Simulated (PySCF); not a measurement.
# The cost of calculations on AlHOF2

The system is AlHOF2 in a periodic box. A run at the G₀W₀@PBE0 level (5 atoms, 1×1×1 k mesh) needed 17 s in PySCF, on 2 threads of an Arm Neoverse V1, building on an earlier run.

Cell: 5 atoms, edges of 12.000, 13.000 and 11.000 Å, angles of 90°. Single points, run with PySCF 2.14.0. Settings: Gaussian basis 6-31g* (all-electron); a 1×1×1 k mesh; no spin polarisation; integrals read from an earlier run. Each run used 2 threads of an Arm Neoverse V1.

| Method | Gap (eV) | Correlation energy (eV/atom) | Wall time | Notes |
| --- | --- | --- | --- | --- |
| RPA@PBE | – | −4.515 | 19 s | 8 frozen bands; time includes a second solve with a finite-size correction |
| G₀W₀@PBE0 | 13.45 | – | 17 s | 8 frozen bands |

No ratio is drawn from the two times, because of a start from an earlier run. The 13.45 eV of G₀W₀@PBE0 is a quasiparticle gap; its starting point has 8.94 eV.

The G₀W₀@PBE0 run was launched with `OMP_NUM_THREADS=2 python -u run.py > log`.

Times are wall-clock times, each measured once on a shared host, where other jobs can slow it. Gaps lie between the cell's highest filled and lowest empty level on the k mesh. The results hold for the settings shown, and need not be converged.
